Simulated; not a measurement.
# How long does r²SCAN take for SbSeBr?

The system is a crystal of composition SbSeBr. A relaxation of cell and atoms at the r²SCAN+rVV10 level (6 atoms, 6×6×6 k mesh) needed 70 s, on 2 threads of an AMD EPYC 9R45 (Zen 5). Every run below took under five minutes.

Starting cell: 6 atoms, space group R-3m, edges of 13.289 Å, angles of 17.3°, 30.31 Å³ per atom. Relaxation of cell and atoms, computed with an electronic-structure code. Settings: plane waves to 500 eV with PAW; a 6×6×6 k mesh; no spin polarisation. r²SCAN+rVV10 took 70 s on 2 threads of an AMD EPYC 9R45 (Zen 5). Result: relaxed volume 30.27 Å³/atom, gap 0.94 eV.

Starting cell: 6 atoms, edges of 13.506, 13.527 and 13.539 Å, angles of 17°, 16.7° and 17.1°, 30.43 Å³ per atom. Relaxation of cell and atoms, run with an electronic-structure code. Further output: fields on a grid. Settings: plane waves to 420 eV with PAW; a 6×6×6 k mesh; no spin polarisation. PBEsol took 71 s on 2 threads of an AMD EPYC 9R45 (Zen 5). Result: relaxed volume 30.37 Å³/atom, gap 0.68 eV.

The r²SCAN+rVV10 run was launched with `dft run input.yaml --threads 2 --pin off --max-ram 2211MiB --backend cpu --events-out ev --progress --plain --runs-dir out`.

Each time is the wall time of a single run on a shared host, where other jobs can slow it. The program was a development build of December 2026, and later builds may differ in speed. Gaps are read on the k mesh, which can miss the band edges. Results belong to these settings; their convergence is not shown here.
